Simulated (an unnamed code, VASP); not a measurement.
# Timings for Bi2Se3: PBE and r²SCAN

The system is a crystal of composition Bi2Se3. A run at the r²SCAN level (10 atoms, 7×7×3 k mesh) finished in 42 min in VASP, with 1 MPI rank on an Intel Xeon.

Starting cell: 5 atoms, space group C2/m, edges of 4.781, 4.781 and 8.158 Å, angles of 97.4°, 97.4° and 108.2°, 34.57 Å³ per atom. Relaxation of cell and atoms, computed with the unnamed code. Settings: plane waves to 420 eV with PAW; a 3×3×2 k mesh; no spin polarisation; PBE. Result: relaxed volume 28.34 Å³/atom, no gap.

Another cell: 10 atoms, space group C2/m, edges of 3.993, 7.399 and 9.810 Å, angles of 85.1°, 90° and 105.7°, 27.79 Å³ per atom. Single point with forces and stress, computed with VASP 6.6.1. Settings: plane waves to 520 eV with PAW (Bi_d, Se); a 7×7×3 k mesh; no spin polarisation. r²SCAN took 42 min with 1 MPI rank on an Intel Xeon. Result: gap 1.24 eV, pressure 6.7 GPa, largest force 1.043 eV/Å.

The forces show that the atoms are well away from equilibrium. The time of r²SCAN includes a first step with PBE, which took 12 min.

Each step of the r²SCAN run was launched with `mpirun -np 1 vasp_std > vasp.out`.

Times are wall-clock times, each measured once on a host shared with other jobs, which makes it rough. The unnamed code was a development build of December 2026. Gaps are read on the k mesh, which can miss the band edges. The 3×3×2 mesh is coarse, and a denser one would cost more. The results hold for the settings shown, and need not be converged.
